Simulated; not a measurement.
# The cost of calculations on SiAsH7O

SiAsH7O has 10 atoms, and is taken here as neutral and with spin multiplicity 1. A run at the CCSD(T)/def2-TZVPP level (219 basis functions) took 86 s, on 4 threads of an Arm Neoverse V2.

Neighbour distances include: Si–As 2.83 Å, Si–O 1.82 Å, As–H 1.53 Å, Si–H 1.47 to 1.50 Å. The geometry comes from a search for a transition state. Single points, computed with an electronic-structure code. Each run used 4 threads of an Arm Neoverse V2.

| Method | Basis | Energy (hartree) | Correlation energy (hartree) | HOMO–LUMO gap (eV) | Wall time | Notes |
| --- | --- | --- | --- | --- | --- | --- |
| BLYP-D4 | def2-TZVPP (219 functions) | −2604.82205 | – | – | 1.8 s |  |
| PBE-D4 | def2-TZVPP (219 functions) | −2604.22030 | – | – | 1.7 s |  |
| B97M-V | def2-TZVPP (219 functions) | −2604.27414 | – | – | 7.0 s |  |
| r²SCAN-D4 | def2-TZVPP (219 functions) | −2604.71594 | – | – | 3.4 s |  |
| HF | STO-3G (39 functions) | −2572.66254 | – | – | 0.15 s |  |
| B3LYP-D4 | def2-TZVPP (219 functions) | −2604.87253 | – | – | 2.2 s |  |
| PBE0-D4 | def2-TZVPP (219 functions) | −2604.31451 | – | 5.34 | 2.4 s |  |
| ωB97M-V | def2-TZVPP (219 functions) | −2604.59307 | – | – | 7.0 s |  |
| PBE-QIDH | def2-TZVPP (219 functions) | −2603.89019 | – | – | 4.2 s | 15 frozen orbitals |
| MP2 | def2-QZVPP (426 functions) | −2603.10590 | −1.00902 | – | 18 s | 15 frozen orbitals |
| RPA@PBE | def2-TZVPP (219 functions) | −2603.13034 | −1.14915 | – | 3.7 s | 15 frozen orbitals |
| CCSD(T) | def2-TZVPP (219 functions) | −2602.79330 | −0.75511 | – | 86 s | 15 frozen orbitals |

With matching settings and hardware, PBE-QIDH/def2-TZVPP took about 2.4 times as long as PBE-D4/def2-TZVPP, RPA@PBE/def2-TZVPP about 2.1 times and CCSD(T)/def2-TZVPP about 50 times. No ratio to PBE-D4/def2-TZVPP is drawn for MP2/def2-QZVPP, since the runs differ in settings.

The CCSD(T)/def2-TZVPP run was launched with `dft run in.yaml --threads 4 --pin off --events-out ev --progress --plain --max-ram 9574MiB`.

Each time is the wall time of a single run on a shared host, where other jobs can slow it. The program was a development build of December 2026, and later builds may differ in speed. Unless noted, its times include a search for a lower state from other starts. Results belong to these settings; their convergence is not shown here.
